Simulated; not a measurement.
How long does CCSD(T) take for C4H12N2?

C4H12N2 (SMILES CN(C)N(C)C) has 18 atoms, and is taken here as neutral and with spin multiplicity 1. A run at the CCSD(T)/def2-SVP level (144 basis functions) finished in 36 s, on 4 threads of an Arm Neoverse V1.

Neighbour distances: N–N 1.41 Å, C–N 1.44 to 1.45 Å, C–H 1.09 to 1.10 Å. Single points, run with an electronic-structure code. Each one ran with 4 threads of an Arm Neoverse V1.

Method     Basis                       Energy (hartree)  Correlation energy (hartree)  HOMO–LUMO gap (eV)  Dipole (D)  Wall time  Notes
BLYP-D4    def2-TZVPP (354 functions)  −269.08996        –                             5.02                –           4.8 s
revPBE-D4  def2-TZVPP (354 functions)  −269.15664        –                             5.18                –           4.7 s
B97M-V     def2-TZVPP (354 functions)  −269.18211        –                             5.67                –           20 s
r²SCAN-D4  def2-TZVPP (354 functions)  −269.03658        –                             6.05                0.86        10 s       also forces
HSE06-D4   def2-TZVPP (354 functions)  −268.86766        –                             6.52                –           8.0 s
LC-ωPBE    def2-TZVPP (354 functions)  −269.03922        –                             12.05               –           5.5 s
PBE0-D4    def2-TZVPP (354 functions)  −268.88458        –                             7.29                –           7.5 s
B2PLYP     def2-TZVPP (354 functions)  −268.95297        –                             –                   –           13 s       6 frozen orbitals
MP2        def2-TZVPP (354 functions)  −268.52880        −1.13628                      –                   –           9.5 s      6 frozen orbitals
RPA@PBE    def2-TZVPP (354 functions)  −269.21099        −1.88105                      –                   –           28 s       6 frozen orbitals
CCSD(T)    def2-SVP (144 functions)    −268.12446        −1.02763                      –                   –           36 s       6 frozen orbitals

On like hardware and at like settings, PBE0-D4/def2-TZVPP took about 1.6 times as long as BLYP-D4/def2-TZVPP, B2PLYP/def2-TZVPP about 2.7 times and MP2/def2-TZVPP about 2.0 times. No ratio to BLYP-D4/def2-TZVPP is drawn for r²SCAN-D4/def2-TZVPP, RPA@PBE/def2-TZVPP or CCSD(T)/def2-SVP, because of different settings or possibly different loads on the hosts.

The CCSD(T)/def2-SVP run was launched with:
    dft run in.yaml --threads 4 --pin off --events-out ev --progress --plain --max-ram 11315MiB

Each time is the wall time of a single run on a host shared with other jobs, which makes it rough. The times of the program are those of a development build of December 2026. Unless noted, its times include a search for a lower state from other starts. Results belong to these settings; their convergence is not shown here.
